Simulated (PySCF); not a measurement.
# Timings for C4H7O2: KT2 and PBE0

C4H7O2 (SMILES C[C+]1OCCO1) has 13 atoms, and is taken here with a charge of +1 and with spin multiplicity 1. An NMR calculation at the PBE0/aug-cc-pVDZ level (201 basis functions) needed 19 s in PySCF, on 1 thread of an Arm Neoverse V1.

Neighbour distances: C–O 1.28 to 1.44 Å, C–C 1.46 to 1.54 Å, C–H 1.09 Å. NMR calculations, computed with PySCF 2.14.0 (with in-house routines). Settings: density fitting. Each run used 1 thread of an Arm Neoverse V1.

| Method | Basis | Mean C shielding (ppm) | Mean H shielding (ppm) | HOMO–LUMO gap (eV) | Wall time | Notes |
| --- | --- | --- | --- | --- | --- | --- |
| KT2 | 3-21G (68 functions) | 130.4 | 28.18 | 5.54 | 7.0 s | also field gradients |
| PBE0 | aug-cc-pVDZ (201 functions) | 109.2 | 27.27 | 7.88 | 19 s |  |

No ratio is drawn from the two times, since the runs differ in settings.

Each time is the wall time of a single run on a host shared with other jobs, which makes it rough. The results hold for the settings shown, and need not be converged.
